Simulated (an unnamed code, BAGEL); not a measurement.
# CH3CuO at 2 levels of theory: results, times and hardware

CH3CuO has 6 atoms, and is taken here with a charge of +1 and with spin multiplicity 2. A run at the PBE0/def2-TZVPD level (152 basis functions) took 15 s in the unnamed code, on 2 threads of an Arm Neoverse V1. Every run below took under a minute.

Neighbour distances: Cu–O 1.79 Å, C–O 1.39 Å, C–H 1.10 Å. Single point, run with the unnamed code. Settings: def2-TZVPD (152 functions); unrestricted. PBE0 took 15 s on 2 threads of an Arm Neoverse V1. Result: energy −1754.99011 hartree.

Neighbour distances: Cu–O 1.79 Å, C–O 1.39 Å, C–H 1.10 Å. Single point, run with BAGEL 1.2.2. Settings: cc-pVDZ (86 functions); unrestricted; density fitting with qzvpp-jkfit. HF took 8.7 s on 1 thread of an Arm Neoverse V2. Result: energy −1753.12864 hartree.

The PBE0/def2-TZVPD run was launched with `dft run input.yaml --threads 2 --pin off --max-ram 4350MiB --events-out events.jsonl --progress --plain --runs-dir runs`.

Times are wall-clock times, each measured once on a shared host, where other jobs can slow it. The unnamed code was a development build of December 2026, and later builds may differ in speed. Unless noted, its times include a search for a lower state from other starts. Results belong to these settings; their convergence is not shown here.
